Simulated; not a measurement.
# C5H6Cl2O2: results and run times by method

C5H6Cl2O2 (SMILES COC(=O)C(C)=C(Cl)Cl) has 15 atoms, and is taken here as neutral and with spin multiplicity 1. A run at the r²SCAN-D4/def2-SVP level (164 basis functions) needed 2.8 s, on 4 threads of an Arm Neoverse V1.

Neighbour distances: C–Cl 1.71 to 1.72 Å, C–O 1.21 to 1.42 Å, C–C 1.34 to 1.50 Å, C–H 1.09 Å. Single points, run with an electronic-structure code. Each run used 4 threads of an Arm Neoverse V1.

| Method | Basis | Energy (hartree) | Wall time | Notes |
| --- | --- | --- | --- | --- |
| r²SCAN-D4 | def2-SVP (164 functions) | −1264.18826 | 2.8 s | no search from other starts |
| HF | STO-3G (59 functions) | −1247.31072 | 0.32 s |  |

No cost ratio is given, since the runs differ in settings.

The r²SCAN-D4/def2-SVP run was launched with `dft run input.yaml --threads 4 --pin off --max-ram 7830MiB --events-out events.jsonl --progress --plain --runs-dir runs`.

Each time is the wall time of a single run on a host shared with other jobs, which makes it rough. The program was a development build of December 2026, and later builds may differ in speed. Unless noted, its times include a search for a lower state from other starts. Results belong to these settings; their convergence is not shown here.
